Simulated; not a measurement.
The cost of calculations on Pt3H3

Pt3H3 has 6 atoms, and is taken here as neutral and with spin multiplicity 4, which need not be its ground state. A run at the CCSD(T)/def2-SVP level (111 basis functions) finished in 4.4 min, on 4 threads of an Intel Xeon Platinum 8259CL (Cascade Lake), building on an earlier run. Every run below took under five minutes.

Neighbour distances: Pt–Pt 2.48 to 2.66 Å, Pt–H 1.52 to 1.57 Å. Single points, run with an electronic-structure code. Settings: unrestricted; no search from other starts; core potential; started from an earlier run. Each run used 4 threads of an Intel Xeon Platinum 8259CL (Cascade Lake).

Method     Basis                      Energy (hartree)  Correlation energy (hartree)  Wall time  Notes
LDA        def2-TZVP (138 functions)  −359.31596        –                             2.6 s
PBE-D4     def2-TZVP (138 functions)  −359.97749        –                             4.2 s
r²SCAN-D4  def2-TZVP (138 functions)  −359.99542        –                             9.5 s
HF         def2-TZVP (138 functions)  −356.94149        –                             4.1 s
PBE0-D4    def2-TZVP (138 functions)  −359.78641        –                             10 s
ωB97M-V    def2-TZVP (138 functions)  −359.48878        –                             54 s
ωB97X-V    def2-TZVP (138 functions)  −359.65873        –                             44 s
PBE-QIDH   def2-TZVP (138 functions)  −359.21908        –                             13 s       no frozen orbitals
MP2        def2-TZVP (138 functions)  −358.31393        −1.37244                      6.5 s      no frozen orbitals
RPA@PBE    def2-TZVP (138 functions)  −358.66980        −1.85852                      7.5 s      no frozen orbitals
CCSD(T)    def2-SVP (111 functions)   −358.01142        −1.10808                      4.4 min    no frozen orbitals

No ratio to PBE-D4/def2-TZVP is drawn for the higher levels, because of different settings or a start from an earlier run. ⟨S²⟩ of the unrestricted determinant reaches 3.92, against 3.75 for a pure spin state. The T1 diagnostic reaches 0.075, so coupled cluster is less dependable here than usual.

The CCSD(T)/def2-SVP run was launched with:
    dft run in.yaml --threads 4 --pin off --events-out ev --progress --plain --max-ram 3916MiB

Each time is the wall time of a single run on a shared host, where other jobs can slow it. The times of the program are those of a development build of December 2026. Results belong to these settings; their convergence is not shown here.
